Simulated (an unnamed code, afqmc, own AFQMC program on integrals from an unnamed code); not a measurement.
# The cost of calculations on HCl2

HCl2 has 3 atoms, and is taken here as neutral and with spin multiplicity 2. A run at the CCSDT(Q)/cc-pVTZ level (82 basis functions) needed 28 s in the unnamed code, on one NVIDIA H100 GPU and 2 threads of an AMD EPYC 7R13 (Zen 3).

Neighbour distances: Cl–H 1.45 to 1.58 Å. The geometry need not be a minimum. Single points, run with the unnamed code.

| Method | Basis | Energy (hartree) | Correlation energy (hartree) | Wall time | Hardware | Notes |
| --- | --- | --- | --- | --- | --- | --- |
| PBE | cc-pVTZ (82 functions) | −920.60217 | – | 10 s | 1 thread, AMD EPYC 7R13 (Zen 3) | unrestricted |
| r²SCAN | cc-pVTZ (82 functions) | −920.91070 | – | 29 s | 1 thread, AMD EPYC 7R13 (Zen 3) | unrestricted |
| HF | cc-pVTZ (82 functions) | −919.55383 | – | 3.2 s | 1 thread, AMD EPYC 7R13 (Zen 3) | unrestricted |
| B3LYP | cc-pVTZ (82 functions) | −921.00813 | – | 7.0 s | 1 thread, AMD EPYC 7R13 (Zen 3) | unrestricted |
| PBE0 | cc-pVTZ (82 functions) | −920.66884 | – | 6.5 s | 1 thread, AMD EPYC 7R13 (Zen 3) | unrestricted |
| ωB97M-V | cc-pVTZ (82 functions) | −920.91736 | – | 15 s | 1 thread, AMD EPYC 7R13 (Zen 3) | unrestricted |
| B2PLYP | cc-pVTZ (82 functions) | −920.71018 | – | 4.7 s | 1 thread, AMD EPYC 7R13 (Zen 3) | 10 frozen orbitals; unrestricted |
| MP2 | def2-SVP (41 functions) | −919.48690 | −0.26709 | 1.4 s | 1 thread, Arm Neoverse V2 | 10 frozen orbitals; unrestricted; also forces |
| RPA@PBE | cc-pVTZ (82 functions) | −920.19373 | −0.70330 | 13 s | 1 thread, AMD EPYC 7R13 (Zen 3) | 10 frozen orbitals; unrestricted |
| MRCISD+Q(3,3) | cc-pVTZ (82 functions) | −919.98133 | – | 3.0 s | 1 × NVIDIA H100 + 2 threads, AMD EPYC 7R13 (Zen 3) | frozen core; restricted open-shell |
| CCSD(T) | cc-pVTZ (82 functions) | −919.99029 | −0.43644 | 22 s | 1 thread, AMD EPYC 7R13 (Zen 3) | 10 frozen orbitals; unrestricted |
| CCSD(T) | def2-QZVPP (170 functions) | −920.04198 | −0.47918 | 5.5 s | 1 × NVIDIA H100 + 1 thread, AMD EPYC 7R13 (Zen 3) | 10 frozen orbitals; unrestricted |
| CCSDT | cc-pVDZ (41 functions) | −919.83322 | −0.31045 | 14 s | 1 thread, Arm Neoverse V2 | 10 frozen orbitals; unrestricted |
| CCSDT(Q) | cc-pVTZ (82 functions) | −919.99234 | −0.43849 | 28 s | 1 × NVIDIA H100 + 2 threads, AMD EPYC 7R13 (Zen 3) | 10 frozen orbitals; unrestricted |

No ratio to PBE/cc-pVTZ is drawn for the higher levels, because of different hardware or settings or searches for a lower state. CCSDT(Q)/cc-pVTZ lies 2.05 millihartree below CCSD(T)/cc-pVTZ.

The geometry is the same as above. Single point, run with afqmc (an in-house AFQMC program). Settings: cc-pVTZ (82 functions); unrestricted; 15 correlated electrons; integrals made beforehand. AFQMC/CISD (phaseless, with the CISD trial state; statistical error 0.22 millihartree) on one NVIDIA H100 GPU and 1 thread of an AMD EPYC 7R13 (Zen 3). Result: energy −919.99142 hartree.

The CCSDT(Q)/cc-pVTZ run was launched with `dft run in.yaml --threads 2 --pin off --events-out ev --progress --plain --max-ram 16896MiB --backend cuda --devices 0, --max-vram 18GiB`.

Each time is the wall time of a single run on a host shared with other jobs, which makes it rough. Other jobs may have used the GPU too. The unnamed code was a development build of December 2026, and later builds may differ in speed. Unless noted, its times include a search for a lower state from other starts. Results belong to these settings; their convergence is not shown here.
